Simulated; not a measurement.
# C4H16CrF2N4 at 5 levels of theory: results, times and hardware

C4H16CrF2N4 has 27 atoms, and is taken here with a charge of +1 and with spin multiplicity 2. A run at the MP2/def2-TZVP level (451 basis functions) took 66 s, on 8 threads of an Arm Neoverse V2, building on an earlier run.

Neighbour distances include: Cr–F 1.81 Å, Cr–N 2.10 Å, C–N 1.48 Å, C–C 1.52 Å. Single points, run with an electronic-structure code. Settings: def2-TZVP (451 functions); unrestricted; no search from other starts; started from an earlier run. Each one ran with 8 threads of an Arm Neoverse V2.

| Method | Energy (hartree) | Correlation energy (hartree) | Wall time | Notes |
| --- | --- | --- | --- | --- |
| PBE-D4 | −1624.57869 | – | 34 s |  |
| r²SCAN-D4 | −1625.14392 | – | 68 s |  |
| PBE0-D4 | −1624.61838 | – | 81 s |  |
| r²SCAN0-D4 | −1625.03252 | – | 2.2 min |  |
| MP2 | −1623.39242 | −2.40975 | 66 s | 15 frozen orbitals |

No ratio to PBE-D4 is drawn for the higher levels, because of a start from an earlier run. ⟨S²⟩ of the unrestricted determinant reaches 1.70, against 0.75 for a pure spin state.

The MP2 run was launched with `dft run in.yaml --threads 8 --pin off --events-out ev --progress --plain --max-ram 19148MiB`.

Each time is the wall time of a single run on a shared host, where other jobs can slow it. The program was a development build of December 2026, and later builds may differ in speed. Results belong to these settings; their convergence is not shown here.
